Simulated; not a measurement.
# The cost of calculations on SiO2

The system is a crystal of composition SiO2. A run at the HSE06 level (12 atoms, 6×6×6 k mesh) needed 4.2 min, on one NVIDIA H100 GPU and 2 threads of an AMD EPYC 7R13 (Zen 3). Every run below took under five minutes.

Cell: 12 atoms, space group I2_12_12_1, edges of 8.302 Å, angles of 150.8°, 148.2° and 43.7°, 12.23 Å³ per atom. Single points with forces, stress and bands on a path, computed with an electronic-structure code. Settings: no spin polarisation. Each run used one NVIDIA H100 GPU and 2 threads of an AMD EPYC 7R13 (Zen 3).
- PBE (plane waves to 420 eV with PAW; 8×8×8 mesh): 94 s; gap 5.47 eV, pressure 5.7 GPa, largest force 0.463 eV/Å
- r²SCAN (plane waves to 500 eV with PAW; 8×8×8 mesh): 58 s; gap 6.19 eV, pressure 0.0 GPa, largest force 0.001 eV/Å
- HSE06 (plane waves to 420 eV with PAW; 6×6×6 mesh): 4.2 min; gap 7.36 eV, pressure 0.1 GPa, largest force 0.112 eV/Å
- PBE0 (plane waves to 420 eV with PAW; 6×6×6 mesh): 3.7 min; gap 8.12 eV, pressure 0.0 GPa, largest force 0.122 eV/Å

No ratio to PBE is drawn for r²SCAN, HSE06 or PBE0, since the runs differ in settings.

Starting cell: 12 atoms, space group I2_12_12_1, edges of 8.361 Å, angles of 150.6°, 147.4° and 44.5°, 12.87 Å³ per atom. Relaxation of cell and atoms, run with an electronic-structure code. Further output: fields on a grid. Settings: plane waves to 500 eV with PAW; an 8×8×8 k mesh; no spin polarisation. r²SCAN took 2.4 min on one NVIDIA H100 GPU and 2 threads of an AMD EPYC 7R13 (Zen 3). Result: relaxed volume 12.23 Å³/atom, gap 6.19 eV.

Each time is the wall time of a single run on a host shared with other jobs, which makes it rough. Other jobs may have used the GPU too. The program was a development build of December 2026, and later builds may differ in speed. Gaps are read on the k mesh, which can miss the band edges. Results belong to these settings; their convergence is not shown here.
